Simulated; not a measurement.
# The cost of calculations on C2H8B2Ca

C2H8B2Ca has 13 atoms, and is taken here as neutral and with spin multiplicity 1. A run at the r²SCAN-D4/def2-SVP level (120 basis functions) took 2.9 s, on 2 threads of an Arm Neoverse V2. Every run below took under ten seconds.

Neighbour distances include: Ca–C 2.48 Å, Ca–B 2.35 to 2.36 Å, C–C 1.51 Å, B–C 1.49 to 1.81 Å. Single points, run with an electronic-structure code. Each run used 2 threads of an Arm Neoverse V2.

| Method | Basis | Energy (hartree) | Wall time | Notes |
| --- | --- | --- | --- | --- |
| r²SCAN-D4 | def2-SVP (120 functions) | −807.93707 | 2.9 s | no search from other starts |
| HF | STO-3G (41 functions) | −798.03406 | 0.20 s |  |

No ratio is drawn from the two times, since the runs differ in settings.

The r²SCAN-D4/def2-SVP run was launched with `dft run input.yaml --threads 2 --pin off --max-ram 4350MiB --events-out events.jsonl --progress --plain --runs-dir runs`.

Times are wall-clock times, each measured once on a host shared with other jobs, which makes it rough. The program was a development build of December 2026, and later builds may differ in speed. Unless noted, its times include a search for a lower state from other starts. The results hold for the settings shown, and need not be converged.
